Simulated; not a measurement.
# Timings for ReSO: PBE, PBE0 and more

ReSO (SMILES [O]=[Re+]=[S]) has 3 atoms, and is taken here with a charge of +1 and with spin multiplicity 3, which need not be its ground state. A run at the PBE0-D4/def2-SVP level (64 basis functions) took 1.6 s, on 4 threads of an Arm Neoverse V2. Every run below took under a minute.

Neighbour distances: Re–S 2.06 Å, Re–O 1.65 Å. Single points, computed with an electronic-structure code. Settings: unrestricted; core potential. Hardware for each run: 4 threads of an Arm Neoverse V2.

| Method | Basis | Energy (hartree) | Wall time | Notes |
| --- | --- | --- | --- | --- |
| LDA | def2-TZVPP | −549.44128 | 2.9 s |  |
| PBE-D4 | def2-TZVPP | −551.27123 | 3.6 s |  |
| r²SCAN-D4 | def2-TZVPP | −551.43679 | 9.0 s |  |
| B3LYP-D4 | def2-TZVPP | −551.48708 | 3.0 s |  |
| PBE0-D4 | def2-SVP (64 functions) | −550.96131 | 1.6 s |  |
| ωB97M-V | def2-TZVPP | −551.29326 | 22 s |  |
| B2PLYP | def2-TZVPP | −551.16466 | 9.4 s | 6 frozen orbitals |

No ratio to PBE-D4/def2-TZVPP is drawn for the higher levels, because of different settings or searches for a lower state.

The PBE0-D4/def2-SVP run was launched with `dft run input.yaml --threads 4 --pin off --max-ram 10240MiB --backend cpu --events-out ev --progress --plain --runs-dir out`.

Times are wall-clock times, each measured once on a host shared with other jobs, which makes it rough. The times of the program are those of a development build of December 2026. Unless noted, its times include a search for a lower state from other starts. The results hold for the settings shown, and need not be converged.
